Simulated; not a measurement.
# TaNH4Cl3F: results and run times by method

TaNH4Cl3F has 10 atoms, and is taken here as neutral and with spin multiplicity 1. A geometry optimisation at the B3LYP-D4/def2-SVP level (134 basis functions) took 23 s, on 4 threads of an Intel Xeon Platinum 8488C (Sapphire Rapids). Every run below took under five minutes.

Neighbour distances at the start include: Ta–Cl 2.32 to 2.35 Å, Ta–F 1.91 Å, Ta–N 1.95 Å, N–H 1.02 Å. No bond of normal length joins TaNH2Cl3F and H2, which come within 2.13 Å. Geometry optimisation, computed with an electronic-structure code. Settings: def2-SVP (134 functions); core potential. B3LYP-D4 took 23 s on 4 threads of an Intel Xeon Platinum 8488C (Sapphire Rapids). Result: energy −1594.41145 hartree, dipole 2.62 D.

Neighbour distances at the start include: Ta–Cl 2.35 to 2.36 Å, Ta–F 1.88 Å, Ta–N 2.10 Å, N–H 1.02 Å. No bond of normal length joins TaNH2Cl3F and H2, which come within 2.27 Å. Geometry optimisation, run with an electronic-structure code. Settings: def2-SVP (134 functions); core potential. BLYP-D4 took 67 s on 4 threads of an Arm Neoverse V2. Result: energy −1594.29552 hartree, dipole 2.46 D.

The B3LYP-D4 run was launched with `dft run input.yaml --threads 4 --pin off --max-ram 5120MiB --backend cpu --events-out ev --progress --plain --runs-dir out`.

Times are wall-clock times, each measured once on a shared host, where other jobs can slow it. The program was a development build of December 2026, and later builds may differ in speed. Unless noted, its times include a search for a lower state from other starts. The results hold for the settings shown, and need not be converged.
